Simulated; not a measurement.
# What PBE and r²SCAN cost for Si5As3

The system is a crystal of composition Si5As3. A run at the r²SCAN level (8 atoms, 6×6×6 k mesh) finished in 25 s, on 1 thread of an Intel Xeon Platinum 8259CL (Cascade Lake). Every run below took under a minute.

Starting cell: 8 atoms, space group P-43m, edges of 5.614 Å, angles of 90°, 22.12 Å³ per atom. Relaxation of cell and atoms, run with an electronic-structure code. Settings: plane waves to 420 eV with PAW; a 6×6×6 k mesh; no spin polarisation. PBE took 57 s on 1 thread of an Intel Xeon Platinum 8259CL (Cascade Lake). Result: relaxed volume 22.23 Å³/atom, no gap.

Another cell: 8 atoms, space group P-43m, edges of 5.623 Å, angles of 90°, 22.23 Å³ per atom. Single point with forces and stress, computed with an electronic-structure code. Settings: plane waves to 500 eV with PAW; a 6×6×6 k mesh; no spin polarisation. r²SCAN took 25 s on 1 thread of an Intel Xeon Platinum 8259CL (Cascade Lake). Result: no gap, pressure −1.9 GPa, largest force 0.044 eV/Å.

The r²SCAN run was launched with `dft run input.yaml --threads 1 --pin off --max-ram 2560MiB --backend cpu --events-out ev --progress --plain --runs-dir out`.

Each time is the wall time of a single run on a host shared with other jobs, which makes it rough. The times of the program are those of a development build of December 2026. Results belong to these settings; their convergence is not shown here.
